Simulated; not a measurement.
# What PBE and CCSD(T) cost for CH2ClZn

CH2ClZn (SMILES Cl[CH+][ZnH]) has 5 atoms, and is taken here with a charge of +1 and with spin multiplicity 1. A run at the CCSD(T)/def2-TZVPP level (165 basis functions) took 44 s, on 2 threads of an Intel Xeon Platinum 8259CL (Cascade Lake).

Neighbour distances: Zn–C 2.05 Å, C–Cl 1.61 Å, Zn–H 1.51 Å, C–H 1.10 Å. Single points, computed with an electronic-structure code. Settings: def2-TZVPP (165 functions). Each run used 2 threads of an Intel Xeon Platinum 8259CL (Cascade Lake).

| Method | Energy (hartree) | Correlation energy (hartree) | HOMO–LUMO gap (eV) | Wall time | Notes |
| --- | --- | --- | --- | --- | --- |
| PBE-D4 | −2278.05427 | – | – | 4.0 s |  |
| r²SCAN-D4 | −2278.48635 | – | – | 5.5 s |  |
| B3LYP-D4 | −2278.63042 | – | – | 4.0 s |  |
| PBE0-D4 | −2278.10834 | – | 3.58 | 4.0 s |  |
| ωB97M-V | −2278.41899 | – | – | 12 s |  |
| CCSD(T) | −2276.86032 | −0.84561 | – | 44 s | 15 frozen orbitals |

On like hardware and at like settings, r²SCAN-D4 took about 1.4 times as long as PBE-D4, ωB97M-V about 3.0 times and CCSD(T) about 11 times.

The CCSD(T) run was launched with `dft run in.yaml --threads 2 --pin off --events-out ev --progress --plain --max-ram 4352MiB`.

Times are wall-clock times, each measured once on a shared host, where other jobs can slow it. The times of the program are those of a development build of December 2026. Unless noted, its times include a search for a lower state from other starts. The results hold for the settings shown, and need not be converged.
